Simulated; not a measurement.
# How long does r²SCAN take for CH6Cl2GeSi?

CH6Cl2GeSi has 11 atoms, and is taken here as neutral and with spin multiplicity 1. A run at the r²SCAN-D4/def2-SVP level (130 basis functions) needed 2.7 s, on 2 threads of an Arm Neoverse V2. Every run below took under ten seconds.

Neighbour distances include: Ge–Cl 2.23 Å, Ge–Si 2.66 Å, Ge–C 2.09 Å, Si–C 1.89 Å. No bond of normal length joins CH3ClGeSi, HCl, H and H, which come within 0.80 Å. Single points, run with an electronic-structure code. Each run used 2 threads of an Arm Neoverse V2.
- r²SCAN-D4 (def2-SVP, 130 functions; no search from other starts): 2.7 s; energy −3327.74579 hartree
- HF (STO-3G, 56 functions): 0.32 s; energy −3287.27192 hartree

No ratio is drawn from the two times, since the runs differ in settings.

The r²SCAN-D4/def2-SVP run was launched with `dft run input.yaml --threads 2 --pin off --max-ram 4350MiB --events-out events.jsonl --progress --plain --runs-dir runs`.

Each time is the wall time of a single run on a shared host, where other jobs can slow it. The times of the program are those of a development build of December 2026. Unless noted, its times include a search for a lower state from other starts. The results hold for the settings shown, and need not be converged.
